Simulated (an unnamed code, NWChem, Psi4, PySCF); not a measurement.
# What PBE and CCSD(T) cost for SiH3OF

SiH3OF (SMILES O[SiH2]F) has 6 atoms, and is taken here as neutral and with spin multiplicity 1. A run at the CCSD(T)/def2-TZVPP level (146 basis functions) took 6.0 s in the unnamed code, on 4 threads of an Arm Neoverse V2.

Neighbour distances: Si–F 1.60 Å, Si–O 1.63 Å, Si–H 1.47 to 1.48 Å, O–H 0.96 Å. The geometry need not be a minimum. Single points, computed with the unnamed code.

| Method | Basis | Energy (hartree) | Correlation energy (hartree) | HOMO–LUMO gap (eV) | Wall time | Hardware | Notes |
| --- | --- | --- | --- | --- | --- | --- | --- |
| BLYP-D4 | def2-TZVPP (146 functions) | −466.54719 | – | – | 0.55 s | 4 threads, Arm Neoverse V2 |  |
| PBE-D4 | def2-TZVPP (146 functions) | −466.23541 | – | – | 0.50 s | 4 threads, Arm Neoverse V2 |  |
| B97M-V | def2-TZVPP (146 functions) | −466.43022 | – | – | 1.9 s | 4 threads, Arm Neoverse V2 |  |
| r²SCAN-D4 | def2-TZVPP (146 functions) | −466.46153 | – | – | 1.1 s | 4 threads, Arm Neoverse V2 |  |
| HF | aug-cc-pVDZ (100 functions) | −465.10781 | – | 13.95 | 3.6 s | 1 thread, Arm Neoverse V2 |  |
| B3LYP-D4 | def2-TZVPP (146 functions) | −466.59584 | – | – | 0.70 s | 4 threads, Arm Neoverse V2 |  |
| PBE0-D4 | def2-TZVPP (146 functions) | −466.26607 | – | 9.69 | 0.65 s | 4 threads, Arm Neoverse V2 |  |
| ωB97M-V | def2-TZVPP (146 functions) | −466.49482 | – | – | 1.9 s | 4 threads, Arm Neoverse V2 |  |
| PBE-QIDH | def2-TZVPP (146 functions) | −466.16351 | – | – | 1.1 s | 4 threads, Arm Neoverse V2 | 7 frozen orbitals |
| MP2 | def2-QZVPP (274 functions) | −465.88380 | −0.67066 | – | 2.7 s | 4 threads, Arm Neoverse V2 | 7 frozen orbitals |
| RPA@PBE | def2-TZVPP (146 functions) | −466.12635 | −0.97283 | – | 1.1 s | 4 threads, Arm Neoverse V2 | 7 frozen orbitals |
| CCSD(T) | def2-TZVPP (146 functions) | −465.84667 | −0.65196 | – | 6.0 s | 4 threads, Arm Neoverse V2 | 7 frozen orbitals |
| CCSDT | STO-3G (22 functions) | −459.36017 | −0.11360 | – | 0.52 s | 1 thread, Arm Neoverse V1 | 7 frozen orbitals |
| CCSDT(Q) | STO-3G (22 functions) | −459.36023 | −0.11366 | – | 0.62 s | 1 thread, Arm Neoverse V1 | 7 frozen orbitals |
| CCSDTQ | STO-3G (22 functions) | −459.36021 | −0.11364 | – | 14 s | 1 thread, Arm Neoverse V1 | 7 frozen orbitals |
| full CI | STO-3G (22 functions) | −459.36020 | – | – | 47 s | 1 thread, Arm Neoverse V1 | 7 frozen orbitals |

At the same numerical settings on the same kind of machine, PBE-QIDH/def2-TZVPP took about 0.59 times as long as B97M-V/def2-TZVPP, RPA@PBE/def2-TZVPP about 0.54 times and CCSD(T)/def2-TZVPP about 3.1 times. A ratio under one can come from fewer iterations or a quieter host. No ratio to B97M-V/def2-TZVPP is drawn for some of the others, because of different hardware or settings or a very short run.

The geometry is the same as above. Single points, run with Psi4 1.11.

| Method | Basis | Energy (hartree) | Correlation energy (hartree) | HOMO–LUMO gap (eV) | Dipole (D) | Hardware | Notes |
| --- | --- | --- | --- | --- | --- | --- | --- |
| BP86 | def2-SVP (61 functions) | −466.24726 | – | 7.90 | 1.62 | 1 thread, Intel Xeon at 2.5 GHz (Skylake/Cascade Lake) | density fitting |
| ωB97X-V | aug-cc-pVDZ (100 functions) | −466.37240 | – | 12.67 | 1.60 | 1 thread, Intel Xeon Platinum 8375C (Ice Lake) |  |
| DSD-PBEP86 | aug-cc-pVDZ (100 functions) | −465.91300 | – | – | – | 1 thread, Intel Xeon Platinum 8375C (Ice Lake) | 7 frozen orbitals |
| MP2 | cc-pCVTZ (187 functions) | −465.81663 | −0.62814 | – | – | 1 thread, Intel Xeon Platinum 8581C (Emerald Rapids) | 7 frozen orbitals; density fitting; density fitting for correlation |
| MP3 | aug-cc-pVDZ (100 functions) | −465.63224 | −0.52443 | – | – | 1 thread, Intel Xeon Platinum 8375C (Ice Lake) | 7 frozen orbitals |
| CCSD(T) | 6-31+G* (64 functions) | −465.53615 | −0.46447 | – | – | 1 thread, Intel Xeon Platinum 8259CL (Cascade Lake) | 7 frozen orbitals |

The geometry is the same as above. Single points, computed with PySCF 2.14.0. Settings: aug-cc-pVDZ (100 functions). Hardware for each run: 1 thread of an Arm Neoverse V2.

| Method | Energy (hartree) | Correlation energy (hartree) | HOMO–LUMO gap (eV) | Dipole (D) | Notes |
| --- | --- | --- | --- | --- | --- |
| PBE | −466.14408 | – | 6.81 | 1.53 |  |
| r²SCAN | −466.37132 | – | 7.80 | 1.56 |  |
| B3LYP | −466.49971 | – | 8.49 | 1.59 |  |
| B2PLYP | −466.22851 | – | – | – | 7 frozen orbitals |
| CCSD(T) | −465.65407 | −0.54626 | – | – | 7 frozen orbitals |

The geometry is the same as above. Single points, computed with NWChem 7.3.0.

| Method | Basis | Energy (hartree) | Correlation energy (hartree) | Dipole (D) | Hardware | Notes |
| --- | --- | --- | --- | --- | --- | --- |
| revPBE | jun-cc-pV(D+d)Z (78 functions) | −466.35473 | – | 1.66 | 1 thread, Intel Xeon Platinum 8259CL (Cascade Lake) |  |
| TPSS-D3(0) | 6-31+G* | −466.48186 | – | – | 1 thread, AMD EPYC 9R14 (Zen 4) |  |
| CAM-B3LYP | 6-311++G(2d,2p) (119 functions) | −466.50784 | – | 1.67 | 1 thread, Intel Xeon Platinum 8488C (Sapphire Rapids) |  |
| MP2 | DGauss-TZVP (76 functions) | −465.62463 | −0.49202 | – | 1 thread, Intel Xeon Platinum 8488C (Sapphire Rapids) | 7 frozen orbitals; also forces |
| CCSD(T) | STO-3G (22 functions) | −459.35961 | −0.11304 | – | 1 thread, Intel Xeon Platinum 8488C (Sapphire Rapids) | 7 frozen orbitals |

No ratio to revPBE/jun-cc-pV(D+d)Z is drawn for the higher levels, since the runs differ in hardware and settings.

The CCSD(T)/def2-TZVPP run was launched with `dft run in.yaml --threads 4 --pin off --events-out ev --progress --plain --max-ram 9574MiB`.

Times are wall-clock times, each measured once on a host shared with other jobs, which makes it rough. The times of the unnamed code are those of a development build of December 2026. Unless noted, its times include a search for a lower state from other starts. The results hold for the settings shown, and need not be converged.
